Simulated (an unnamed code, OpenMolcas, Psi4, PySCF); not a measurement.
CBrClF2: results and run times by method

CBrClF2 (SMILES FC(F)(Cl)Br) has 5 atoms, and is taken here as neutral and with spin multiplicity 1. A run at the CCSD(T)/cc-pVDZ level (87 basis functions) needed 29 s in the unnamed code, on 1 thread of an Arm Neoverse V1.

Neighbour distances: C–Br 1.94 Å, C–Cl 1.75 Å, C–F 1.33 Å. Single points, run with the unnamed code. Settings: cc-pVDZ (87 functions). Hardware for each run: 1 thread of an Arm Neoverse V1.

Method   Energy (hartree)  Correlation energy (hartree)  HOMO–LUMO gap (eV)  Wall time  Notes
PBE      −3271.31885       –                             5.24                7.8 s
SVWN5    −3265.50080       –                             5.18                5.4 s
r²SCAN   −3271.97703       –                             5.72                17 s
HF       −3268.61738       –                             14.85               4.2 s
HSE06    −3271.43077       –                             6.84                11 s
PBE0     −3271.44292       –                             7.63                10 s
ωB97M-V  −3271.90136       –                             12.13               85 s
B2PLYP   −3271.36120       –                             –                   14 s       17 frozen orbitals
MP2      −3269.38916       −0.77178                      –                   5.1 s      17 frozen orbitals
RPA@PBE  −3269.71515       −1.14731                      –                   13 s       17 frozen orbitals
CCSD(T)  −3269.43094       −0.81356                      –                   29 s       17 frozen orbitals

On like hardware and at like settings, ωB97M-V took about 11 times as long as PBE, B2PLYP about 1.8 times and RPA@PBE about 1.7 times. No ratio to PBE is drawn for MP2 or CCSD(T), since the runs differ in settings. MP2 gives 95 % of the correlation energy of CCSD(T).

Another geometry was used too. Neighbour distances: C–Br 2.08 Å, C–Cl 1.95 Å, C–F 1.50 Å. Single point, computed with PySCF 2.14.0. Settings: cc-pVDZ (87 functions). G₀W₀@B3LYP result: HOMO–LUMO gap 10.40 eV.

The GW gap is that between quasiparticle levels.

Neighbour distances: C–Br 1.94 Å, C–Cl 1.75 Å, C–F 1.33 Å. Single points, computed with Psi4 1.11. Settings: cc-pVDZ (87 functions).

Method      Energy (hartree)  Correlation energy (hartree)  HOMO–LUMO gap (eV)  Dipole (D)  Notes
PBE         −3271.31885       –                             5.24                0.11        also forces
r²SCAN      −3271.97714       –                             5.71                0.17
HF          −3268.61738       –                             14.85               0.63
B3LYP       −3272.15422       –                             7.08                0.30
DSD-PBEP86  −3270.46582       –                             –                   –           17 frozen orbitals; density fitting for correlation
MP2         −3269.38916       −0.77178                      –                   –           17 frozen orbitals
MP3         −3269.40374       −0.78636                      –                   –           17 frozen orbitals
CCSD(T)     −3269.43094       −0.81356                      –                   –           17 frozen orbitals

On like hardware and at like settings, MP3 took about as long as MP2. No ratio to MP2 is drawn for CCSD(T), since the runs differ in hardware. MP2 gives 95 % of the correlation energy of CCSD(T).

The geometry is the same as just above. Single points, computed with OpenMolcas 26.06. Settings: cc-pVDZ (87 functions). Each run used 1 thread of an Arm Neoverse V1.

Method  Energy (hartree)  Correlation energy (hartree)  HOMO–LUMO gap (eV)  Dipole (D)  Notes
PBE     −3271.31885       –                             5.24                0.11        also forces
r²SCAN  −3271.97708       –                             5.72                0.17        also forces
HF      −3268.61738       –                             14.85               0.63        also forces
B3LYP   −3272.15422       –                             7.08                0.30        also forces
B2PLYP  −3271.36120       –                             –                   –           17 frozen orbitals
MP2     −3269.38916       −0.77178                      –                   –           17 frozen orbitals

The CCSD(T) (unnamed code) run was launched with:
    dft run molecule.yaml --threads 1 --pin off --max-ram 3480MiB --events-out events.jsonl --progress --plain --runs-dir runs

Each time is the wall time of a single run on a shared host, where other jobs can slow it. The times of the unnamed code are those of a development build of December 2026. Unless noted, its times include a search for a lower state from other starts. The results hold for the settings shown, and need not be converged.
